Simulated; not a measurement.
# How long does CCSD(T) take for CH3Mg?

CH3Mg (SMILES [CH2+][MgH]) has 5 atoms, and is taken here with a charge of +1 and with spin multiplicity 1. A run at the CCSD(T)/def2-TZVPP level (105 basis functions) finished in 3.8 s, on 2 threads of an Arm Neoverse V2. Every run below took under ten seconds.

Neighbour distances: Mg–C 2.27 Å, Mg–H 1.66 Å, C–H 1.10 Å. Single points, computed with an electronic-structure code. Settings: def2-TZVPP (105 functions). Each one ran with 2 threads of an Arm Neoverse V2.

| Method | Energy (hartree) | Correlation energy (hartree) | HOMO–LUMO gap (eV) | Wall time | Notes |
| --- | --- | --- | --- | --- | --- |
| PBE-D4 | −239.40263 | – | – | 1.6 s |  |
| r²SCAN-D4 | −239.53192 | – | – | 4.4 s |  |
| B3LYP-D4 | −239.62329 | – | – | 1.1 s |  |
| PBE0-D4 | −239.43037 | – | 1.65 | 0.95 s |  |
| ωB97M-V | −239.55695 | – | – | 3.0 s |  |
| CCSD(T) | −239.24924 | −0.36798 | – | 3.8 s | 2 frozen orbitals |

At the same numerical settings on the same kind of machine, r²SCAN-D4 took about 2.7 times as long as PBE-D4, ωB97M-V about 1.8 times and CCSD(T) about 2.3 times. No ratio to PBE-D4 is drawn for PBE0-D4, because of a very short run.

The CCSD(T) run was launched with `dft run in.yaml --threads 2 --pin off --events-out ev --progress --plain --max-ram 4352MiB`.

Each time is the wall time of a single run on a host shared with other jobs, which makes it rough. The times of the program are those of a development build of December 2026. Unless noted, its times include a search for a lower state from other starts. Results belong to these settings; their convergence is not shown here.
